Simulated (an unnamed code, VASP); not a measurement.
# The cost of calculations on In3Ga5As8

The system is a periodic cell of composition In3Ga5As8. A run at the HSE06 level (64 atoms, 1×1×1 k mesh) took 73 s in the unnamed code, on one NVIDIA H100 GPU and 4 threads of an AMD EPYC 7R13 (Zen 3).

Cell: 64 atoms, space group P1, edges of 11.639 Å, angles of 90°, 24.63 Å³ per atom. Single point with forces, populations, fields on a grid and analysis of states, computed with the unnamed code. Settings: plane waves to 420 eV with PAW; a 1×1×1 k mesh; no spin polarisation. HSE06 took 73 s on one NVIDIA H100 GPU and 4 threads of an AMD EPYC 7R13 (Zen 3). Result: gap 0.87 eV, largest force 0.112 eV/Å.

The cell is the same as above. Single point with forces and stress, computed with VASP 6.6.1. Settings: plane waves to 500 eV with PAW (As, Ga_d, In_d); a 1×1×1 shifted k mesh; no spin polarisation; symmetry off; PBEsol. Result: gap 1.02 eV, pressure 0.1 GPa, largest force 0.038 eV/Å.

A busy host probably lengthened the run of PBEsol.

The HSE06 run was launched with `dft run in.yaml --threads 4 --pin off --max-ram 42750MiB --runs-dir r --events-out ev --progress --plain --backend cuda --devices 0, --max-vram 37GiB`.

Times are wall-clock times, each measured once on a shared host, where other jobs can slow it. Other jobs may have used the GPU too. The unnamed code was a development build of December 2026, and later builds may differ in speed. Gaps are read on the k mesh, which can miss the band edges. The results hold for the settings shown, and need not be converged.
